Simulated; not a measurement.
# How long does CCSD(T) take for C3H7LiSn?

C3H7LiSn has 12 atoms, and is taken here as neutral and with spin multiplicity 1. A run at the CCSD(T)/def2-SVP level (112 basis functions) needed 20 s, on 2 threads of an Arm Neoverse V1. Every run below took under a minute.

Neighbour distances include: Sn–C 2.30 to 2.43 Å, Li–Sn 2.60 Å, C–C 1.48 to 1.52 Å, Li–C 2.19 Å. Single points, computed with an electronic-structure code. Settings: core potential. Each run used 2 threads of an Arm Neoverse V1.

| Method | Basis | Energy (hartree) | Correlation energy (hartree) | Wall time | Notes |
| --- | --- | --- | --- | --- | --- |
| MP2 | def2-TZVPP (260 functions) | −339.38895 | −0.91357 | 11 s | 7 frozen orbitals |
| CCSD(T) | def2-SVP (112 functions) | −338.97072 | −0.63544 | 20 s | 7 frozen orbitals |

No cost ratio is given, since the runs differ in settings.

The CCSD(T)/def2-SVP run was launched with `dft run input.yaml --threads 2 --pin off --max-ram 4350MiB --events-out events.jsonl --progress --plain --runs-dir runs`.

Times are wall-clock times, each measured once on a host shared with other jobs, which makes it rough. The times of the program are those of a development build of December 2026. Unless noted, its times include a search for a lower state from other starts. The results hold for the settings shown, and need not be converged.
